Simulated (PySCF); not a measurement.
# How long does PBE0 take for C5H10O3?

C5H10O3 (SMILES CCOC(=O)OCC) has 18 atoms, and is taken here as neutral and with spin multiplicity 1. An NMR calculation at the PBE0/pcSseg-2 level (428 basis functions) took 45 s in PySCF, on 2 threads of an AMD EPYC 7R13 (Zen 3). Every run below took under a minute.

Neighbour distances: C–O 1.20 to 1.43 Å, C–C 1.50 Å, C–H 1.09 Å. NMR calculations, computed with PySCF 2.14.0 (with in-house routines). Settings: pcSseg-2 (428 functions); density fitting. Each run used 2 threads of an AMD EPYC 7R13 (Zen 3).

| Method | Mean C shielding (ppm) | Mean H shielding (ppm) | HOMO–LUMO gap (eV) | Wall time | Notes |
| --- | --- | --- | --- | --- | --- |
| KT3 | 118.3 | 29.24 | 6.44 | 56 s |  |
| B97-2 | 119.3 | 29.28 | 8.68 | 42 s |  |
| PBE0 | 119.6 | 29.17 | 8.97 | 45 s | also field gradients |
| ωB97X-D | 119.4 | 29.29 | 12.62 | 58 s |  |

With matching settings and hardware, ωB97X-D took about 1.1 times as long as KT3. No ratio to KT3 is drawn for PBE0, since the runs differ in settings.

Times are wall-clock times, each measured once on a host shared with other jobs, which makes it rough. The results hold for the settings shown, and need not be converged.
